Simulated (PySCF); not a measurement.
Timings for C3H4P: B3LYP and G₀W₀@PBE0

C3H4P (SMILES CC#C[PH-]) has 8 atoms, and is taken here with a charge of −1 and with spin multiplicity 1. A run at the G₀W₀@PBE0/aug-cc-pVDZ level (132 basis functions) took 33 s in PySCF, on 1 thread of an Intel Xeon Platinum 8488C (Sapphire Rapids). Every run below took under a minute.

Neighbour distances: C–P 1.73 Å, C–C 1.21 to 1.46 Å, P–H 1.38 Å, C–H 1.10 Å. Single point, computed with PySCF 2.14.0. Settings: aug-cc-pVDZ (132 functions). G₀W₀@PBE0 took 33 s on 1 thread of an Intel Xeon Platinum 8488C (Sapphire Rapids). Result: HOMO–LUMO gap 3.90 eV.

The GW gap is that between quasiparticle levels.

Another geometry was used too. Neighbour distances: C–P 1.74 Å, C–C 1.25 to 1.48 Å, P–H 1.35 Å, C–H 1.11 to 1.16 Å. TDDFT calculation with polarisability, computed with PySCF 2.14.0 (with in-house routines). Settings: def2-SVPD (116 functions); density fitting. B3LYP (5 singlets and 2 triplets) took 3.8 s on 1 thread of an Intel Xeon 6975P-C (Granite Rapids). Result: lowest singlet excitation 2.28 eV, HOMO–LUMO gap 2.91 eV.

The G₀W₀@PBE0/aug-cc-pVDZ run was launched with:
    OMP_NUM_THREADS=1 python input.py

Times are wall-clock times, each measured once on a host shared with other jobs, which makes it rough. The results hold for the settings shown, and need not be converged.
